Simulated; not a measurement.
# Timings for C3H6Mg: HF and r²SCAN

C3H6Mg has 10 atoms, and is taken here as neutral and with spin multiplicity 1. A run at the r²SCAN-D4/def2-SVP level (90 basis functions) finished in 1.5 s, on 2 threads of an Intel Xeon Platinum 8259CL (Cascade Lake). Every run below took under ten seconds.

Neighbour distances: Mg–C 2.12 to 2.45 Å, C–C 1.52 Å, C–H 1.09 to 1.10 Å. Single points, run with an electronic-structure code. Hardware for each run: 2 threads of an Intel Xeon Platinum 8259CL (Cascade Lake).

| Method | Basis | Energy (hartree) | Wall time | Notes |
| --- | --- | --- | --- | --- |
| r²SCAN-D4 | def2-SVP (90 functions) | −317.67158 | 1.5 s | no search from other starts |
| HF | STO-3G (30 functions) | −312.73097 | 0.16 s |  |

No cost ratio is given, since the runs differ in settings.

The r²SCAN-D4/def2-SVP run was launched with `dft run input.yaml --threads 2 --pin off --max-ram 4350MiB --events-out events.jsonl --progress --plain --runs-dir runs`.

Times are wall-clock times, each measured once on a host shared with other jobs, which makes it rough. The program was a development build of December 2026, and later builds may differ in speed. Unless noted, its times include a search for a lower state from other starts. Results belong to these settings; their convergence is not shown here.
